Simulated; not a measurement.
# Timings for C5H7FN2: HF and r²SCAN

C5H7FN2 (SMILES Cc1cnn(C)c1F) has 15 atoms, and is taken here as neutral and with spin multiplicity 1. A run at the r²SCAN-D4/def2-SVP level (147 basis functions) finished in 1.5 s, on 4 threads of an Arm Neoverse V2. Every run below took under ten seconds.

Neighbour distances include: C–F 1.34 Å, N–N 1.33 Å, C–N 1.32 to 1.44 Å, C–C 1.38 to 1.49 Å. Single points, computed with an electronic-structure code. Hardware for each run: 4 threads of an Arm Neoverse V2.

| Method | Basis | Energy (hartree) | Wall time | Notes |
| --- | --- | --- | --- | --- |
| r²SCAN-D4 | def2-SVP (147 functions) | −403.54824 | 1.5 s | no search from other starts |
| HF | STO-3G (47 functions) | −396.59543 | 0.16 s |  |

No cost ratio is given, since the runs differ in settings.

The r²SCAN-D4/def2-SVP run was launched with `dft run input.yaml --threads 4 --pin off --max-ram 7830MiB --events-out events.jsonl --progress --plain --runs-dir runs`.

Each time is the wall time of a single run on a shared host, where other jobs can slow it. The program was a development build of December 2026, and later builds may differ in speed. Unless noted, its times include a search for a lower state from other starts. Results belong to these settings; their convergence is not shown here.
